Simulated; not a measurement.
# Timings for C5H8OSe: HF and r²SCAN

C5H8OSe (SMILES C=C([Se]C)C(C)=O) has 15 atoms, and is taken here as neutral and with spin multiplicity 1. A run at the r²SCAN-D4/def2-SVP level (156 basis functions) finished in 2.5 s, on 4 threads of an Arm Neoverse V1. Every run below took under ten seconds.

Neighbour distances: C–Se 1.93 to 1.96 Å, C–O 1.21 Å, C–C 1.33 to 1.50 Å, C–H 1.08 to 1.09 Å. Single points, computed with an electronic-structure code. Hardware for each run: 4 threads of an Arm Neoverse V1.

| Method | Basis | Energy (hartree) | Wall time | Notes |
| --- | --- | --- | --- | --- |
| r²SCAN-D4 | def2-SVP (156 functions) | −2671.43661 | 2.5 s | no search from other starts |
| HF | STO-3G (56 functions) | −2639.02677 | 0.28 s |  |

No ratio is drawn from the two times, since the runs differ in settings.

The r²SCAN-D4/def2-SVP run was launched with `dft run input.yaml --threads 4 --pin off --max-ram 7830MiB --events-out events.jsonl --progress --plain --runs-dir runs`.

Times are wall-clock times, each measured once on a host shared with other jobs, which makes it rough. The times of the program are those of a development build of December 2026. Unless noted, its times include a search for a lower state from other starts. Results belong to these settings; their convergence is not shown here.
